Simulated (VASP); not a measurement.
# AlSbTe2 at 2 levels of theory: results, times and hardware

The system is a crystal of composition AlSbTe2. A run at the PBE0 level (8 atoms, 2×2×2 k mesh) finished in 10 min in VASP, with 1 MPI rank on an Intel Xeon Platinum 8375C (Ice Lake).

Cell: 8 atoms, space group I4/mcm, edges of 6.897 Å, angles of 106°, 106° and 116.6°, 31.20 Å³ per atom. Single points with forces and stress, computed with VASP 6.6.1. Settings: no spin polarisation.
- PBE (plane waves to 500 eV with PAW (Al, Sb, Te); 6×6×6 mesh; also fields on a grid): 3.6 min with 1 MPI rank on an AMD EPYC (Zen 5); no gap, pressure 5.2 GPa, largest force 2.051 eV/Å
- PBE0 (plane waves to 400 eV with PAW (Al, Sb, Te); 2×2×2 mesh): 10 min with 1 MPI rank on an Intel Xeon Platinum 8375C (Ice Lake); no gap, pressure 3.6 GPa, largest force 1.736 eV/Å

No cost ratio is given, since the runs differ in hardware and settings. The forces show that the atoms are well away from equilibrium. The time of PBE0 includes a first step with PBE, which took 25 s.

Each step of the PBE0 run was launched with `mpirun -np 1 vasp_std > vasp.out`.

Times are wall-clock times, each measured once on a shared host, where other jobs can slow it. The 2×2×2 mesh is coarse, and a denser one would cost more. Results belong to these settings; their convergence is not shown here.
